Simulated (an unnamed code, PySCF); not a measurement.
# What r²SCAN and CCSD(T) cost for C6H12

C6H12 (SMILES CC1CC(C)C1) has 18 atoms, and is taken here as neutral and with spin multiplicity 1. A run at the CCSD(T)/def2-SVP level (144 basis functions) needed 20 s in the unnamed code, on 2 threads of an Arm Neoverse V2.

Neighbour distances: C–C 1.52 to 1.56 Å, C–H 1.11 Å. Single points, computed with the unnamed code. Hardware for each run: 2 threads of an Arm Neoverse V2.

| Method | Basis | Energy (hartree) | Correlation energy (hartree) | Wall time | Notes |
| --- | --- | --- | --- | --- | --- |
| MP2 | def2-TZVPP (354 functions) | −235.29389 | −1.04323 | 17 s | 6 frozen orbitals |
| CCSD(T) | def2-SVP (144 functions) | −234.96625 | −0.96463 | 20 s | 6 frozen orbitals |

No cost ratio is given, since the runs differ in settings.

Another geometry was used too. Neighbour distances: C–C 1.52 to 1.54 Å, C–H 1.09 Å. TDDFT calculation with polarisability, run with PySCF 2.14.0 (with in-house routines). Settings: def2-SVPD (216 functions); density fitting; PBE0 (6 singlets and 2 triplets). Result: lowest singlet excitation 7.74 eV, HOMO–LUMO gap 8.87 eV.

Neighbour distances: C–C 1.52 to 1.54 Å, C–H 1.09 Å. Single point, computed with the unnamed code. Settings: def2-SVP (144 functions); no search from other starts. r²SCAN-D4 took 3.6 s on 2 threads of an Arm Neoverse V2. Result: energy −235.51742 hartree, HOMO–LUMO gap 8.46 eV.

The CCSD(T)/def2-SVP run was launched with `dft run input.yaml --threads 2 --pin off --max-ram 5220MiB --events-out events.jsonl --progress --plain --runs-dir runs`.

Times are wall-clock times, each measured once on a host shared with other jobs, which makes it rough. The times of the unnamed code are those of a development build of December 2026. Unless noted, its times include a search for a lower state from other starts. The results hold for the settings shown, and need not be converged.
